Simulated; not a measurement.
# C4H7Al at 8 levels of theory: results, times and hardware

C4H7Al has 12 atoms, and is taken here as neutral and with spin multiplicity 1. A run at the CCSD(T)/def2-TZVPP level (264 basis functions) needed 2.0 min, on 4 threads of an Arm Neoverse V1.

Neighbour distances: Al–C 1.92 to 2.27 Å, C–C 1.35 to 1.52 Å, Al–H 1.59 Å, C–H 1.09 to 1.10 Å. Single points, computed with an electronic-structure code. Hardware for each run: 4 threads of an Arm Neoverse V1.

| Method | Basis | Energy (hartree) | Correlation energy (hartree) | HOMO–LUMO gap (eV) | Dipole (D) | Wall time | Notes |
| --- | --- | --- | --- | --- | --- | --- | --- |
| PBE-D4 | def2-TZVPP (264 functions) | −398.73608 | – | 4.02 | 0.30 | 2.5 s | also forces |
| r²SCAN-D4 | def2-TZVPP (264 functions) | −398.95893 | – | 4.52 | 0.25 | 4.9 s | also forces |
| B3LYP-D4 | def2-TZVPP (264 functions) | −399.12711 | – | 5.58 | 0.22 | 4.5 s | also forces |
| PBE0-D4 | def2-TZVPP (264 functions) | −398.78139 | – | 6.02 | – | 2.9 s |  |
| ωB97X-V | def2-TZVPP (264 functions) | −398.99792 | – | 10.17 | – | 8.0 s |  |
| B2PLYP | def2-TZVPP (264 functions) | −398.81738 | – | – | – | 6.0 s | 9 frozen orbitals |
| MP2 | def2-QZVPP (508 functions) | −398.27739 | −0.78362 | – | – | 24 s | 9 frozen orbitals |
| CCSD(T) | def2-TZVPP (264 functions) | −398.29431 | −0.81439 | – | – | 2.0 min | 9 frozen orbitals |

At the same numerical settings on the same kind of machine, r²SCAN-D4/def2-TZVPP took about 2.0 times as long as PBE-D4/def2-TZVPP, and B3LYP-D4/def2-TZVPP about 1.8 times. No ratio to PBE-D4/def2-TZVPP is drawn for the other higher levels, since the runs differ in settings.

The CCSD(T)/def2-TZVPP run was launched with `dft run in.yaml --threads 4 --pin off --events-out ev --progress --plain --max-ram 10444MiB`.

Each time is the wall time of a single run on a host shared with other jobs, which makes it rough. The program was a development build of December 2026, and later builds may differ in speed. Unless noted, its times include a search for a lower state from other starts. The results hold for the settings shown, and need not be converged.
